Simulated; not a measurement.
# What r²SCAN and HSE06 cost for TaAl46N48

The system is a supercell of composition TaAl46N48 with a charge of −1 per cell. A run at the HSE06 level (95 atoms, 1×1×1 shifted k mesh) took 2.8 min, on 8 threads of an Intel Xeon Platinum 8259CL (Cascade Lake). Every run below took under five minutes.

Cell: 95 atoms, edges of 10.842, 10.842 and 10.035 Å, angles of 90°, 90° and 120°, 10.75 Å³ per atom. Single points with forces, computed with an electronic-structure code. Settings: a 1×1×1 shifted k mesh; no spin polarisation. Hardware for each run: 8 threads of an Intel Xeon Platinum 8259CL (Cascade Lake).

| Method | Basis | Gap (eV) | Largest force (eV/Å) | Wall time |
| --- | --- | --- | --- | --- |
| r²SCAN | PAW (an earlier set), 500 eV | 2.96 | 0.260 | 14 s |
| HSE06 | PAW (an earlier set), 420 eV | 3.85 | 0.440 | 2.8 min |

No cost ratio is given, since the runs differ in settings.

The HSE06 run was launched with `dft run input.yaml --threads 8 --pin off --max-ram 18841MiB --backend cpu --events-out ev --progress --plain --runs-dir out`.

Times are wall-clock times, each measured once on a host shared with other jobs, which makes it rough. The times of the program are those of a development build of December 2026. Gaps lie between the cell's highest filled and lowest empty level on the k mesh. The results hold for the settings shown, and need not be converged.
